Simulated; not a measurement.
What PBE and CCSD(T) cost for H2TeO2

H2TeO2 has 5 atoms, and is taken here as neutral and with spin multiplicity 1. A run at the CCSD(T)/def2-TZVPP level (140 basis functions) took 43 s, on 2 threads of an Intel Xeon Platinum 8259CL (Cascade Lake). Every run below took under a minute.

Neighbour distances: Te–O 1.79 to 1.94 Å, Te–H 1.71 Å, O–H 0.97 Å. Single points, computed with an electronic-structure code. Settings: def2-TZVPP (140 functions); core potential. Hardware for each run: 2 threads of an Intel Xeon Platinum 8259CL (Cascade Lake).

Method     Energy (hartree)  Correlation energy (hartree)  HOMO–LUMO gap (eV)  Wall time  Notes
PBE-D4     −419.54240        –                             –                   2.1 s
r²SCAN-D4  −419.72748        –                             –                   3.5 s
B3LYP-D4   −419.78635        –                             –                   2.9 s
PBE0-D4    −419.54165        –                             5.90                2.9 s
ωB97M-V    −419.61265        –                             –                   8.0 s
CCSD(T)    −418.85612        −0.97493                      –                   43 s       6 frozen orbitals

With matching settings and hardware, r²SCAN-D4 took about 1.7 times as long as PBE-D4, ωB97M-V about 3.8 times and CCSD(T) about 20 times.

The CCSD(T) run was launched with:
    dft run in.yaml --threads 2 --pin off --events-out ev --progress --plain --max-ram 4352MiB

Each time is the wall time of a single run on a host shared with other jobs, which makes it rough. The times of the program are those of a development build of December 2026. Unless noted, its times include a search for a lower state from other starts. Results belong to these settings; their convergence is not shown here.
